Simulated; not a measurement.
# Si3H2ClF at 2 levels of theory: results, times and hardware

Si3H2ClF has 7 atoms, and is taken here with a charge of +1 and with spin multiplicity 2. A run at the r²SCAN-D4/def2-SVP level (96 basis functions) took 5.4 s, on 2 threads of an Intel Xeon Platinum 8259CL (Cascade Lake). Every run below took under ten seconds.

Neighbour distances: Si–Cl 2.06 Å, Si–Si 2.26 Å, Si–F 1.61 Å, Si–H 1.44 Å. No bond of normal length joins SiH2ClF and Si2, which come within 2.90 Å. Single points, computed with an electronic-structure code. Settings: unrestricted. Hardware for each run: 2 threads of an Intel Xeon Platinum 8259CL (Cascade Lake).

| Method | Basis | Energy (hartree) | Wall time | Notes |
| --- | --- | --- | --- | --- |
| r²SCAN-D4 | def2-SVP (96 functions) | −1428.75986 | 5.4 s | no search from other starts |
| HF | STO-3G (43 functions) | −1410.37593 | 2.7 s |  |

No cost ratio is given, since the runs differ in settings. ⟨S²⟩ of the unrestricted determinant reaches 1.36, against 0.75 for a pure spin state.

The r²SCAN-D4/def2-SVP run was launched with `dft run input.yaml --threads 2 --pin off --max-ram 4350MiB --events-out events.jsonl --progress --plain --runs-dir runs`.

Times are wall-clock times, each measured once on a shared host, where other jobs can slow it. The program was a development build of December 2026, and later builds may differ in speed. Unless noted, its times include a search for a lower state from other starts. Results belong to these settings; their convergence is not shown here.
